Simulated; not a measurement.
Timings for BSi4: PBE, CCSD(T) and more

BSi4 has 5 atoms, and is taken here with a charge of +1 and with spin multiplicity 5, which need not be its ground state. A run at the CCSD(T)/def2-TZVPP level (199 basis functions) needed 6.2 min, on 4 threads of an AMD EPYC 7B13 (Zen 3), building on an earlier run.

Neighbour distances: Si–Si 2.38 to 2.75 Å, B–Si 1.95 to 2.10 Å. Single points, run with an electronic-structure code. Settings: unrestricted; no search from other starts. Each one ran with 4 threads of an AMD EPYC 7B13 (Zen 3).

Method      Basis                       Energy (hartree)  Correlation energy (hartree)  Wall time  Notes
PBE-D4      def2-TZVP (179 functions)   −1181.79743       –                             2.1 s      started from an earlier run
r²SCAN-D4   def2-TZVP (179 functions)   −1182.27373       –                             6.0 s      started from an earlier run
HF          STO-3G (41 functions)       −1166.34884       –                             0.30 s
PBE0-D4     def2-TZVP (179 functions)   −1181.88031       –                             4.0 s      started from an earlier run
r²SCAN0-D4  def2-TZVP (179 functions)   −1182.24349       –                             8.5 s      started from an earlier run
ωB97X-V     def2-TZVP (179 functions)   −1182.14416       –                             24 s       started from an earlier run
MP2         def2-TZVP (179 functions)   −1180.42060       −0.45430                      3.9 s      21 frozen orbitals; started from an earlier run
CCSD(T)     def2-TZVPP (199 functions)  −1180.51994       −0.55334                      6.2 min    21 frozen orbitals; started from an earlier run

No ratio to PBE-D4/def2-TZVP is drawn for the higher levels, because of different settings or a start from an earlier run. ⟨S²⟩ of the unrestricted determinant reaches 6.52, against 6.00 for a pure spin state. The T1 diagnostic reaches 0.094, so coupled cluster is less dependable here than usual.

The CCSD(T)/def2-TZVPP run was launched with:
    dft run in.yaml --threads 4 --pin off --events-out ev --progress --plain --max-ram 4787MiB

Times are wall-clock times, each measured once on a shared host, where other jobs can slow it. The times of the program are those of a development build of December 2026. Results belong to these settings; their convergence is not shown here.
